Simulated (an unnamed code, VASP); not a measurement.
# What r²SCAN cost for AuSbBr4

The system is a crystal of composition AuSbBr4. A relaxation of cell and atoms at the r²SCAN+rVV10 level (6 atoms, 6×6×4 k mesh) took 44 min in VASP, with 1 MPI rank on an Intel Xeon.

Starting cell: 6 atoms, space group P4/mmm, edges of 4.866, 4.866 and 6.949 Å, angles of 90°, 27.42 Å³ per atom. Relaxation of cell and atoms, run with VASP 6.6.1. Settings: plane waves to 550 eV with PAW (Au, Br, Sb); a 6×6×4 k mesh; no spin polarisation. r²SCAN+rVV10 took 44 min with 1 MPI rank on an Intel Xeon. Result: relaxed volume 28.13 Å³/atom, gap 0.04 eV.

The time of r²SCAN+rVV10 includes a first relaxation with PBE, which took 7.1 min.

Starting cell: 6 atoms, space group P1, edges of 4.915, 4.775 and 7.001 Å, angles of 89°, 88.5° and 90°, 27.37 Å³ per atom. Relaxation of cell and atoms, run with the unnamed code. Settings: plane waves to 420 eV with PAW; a 4×4×4 k mesh; no spin polarisation; PBEsol. Result: relaxed volume 32.26 Å³/atom, gap 1.36 eV.

Each step of the r²SCAN+rVV10 run was launched with `mpirun -np 1 vasp_std > vasp.out`.

Times are wall-clock times, each measured once on a shared host, where other jobs can slow it. The unnamed code was a development build of December 2026. Gaps are read on the k mesh, which can miss the band edges. Results belong to these settings; their convergence is not shown here.
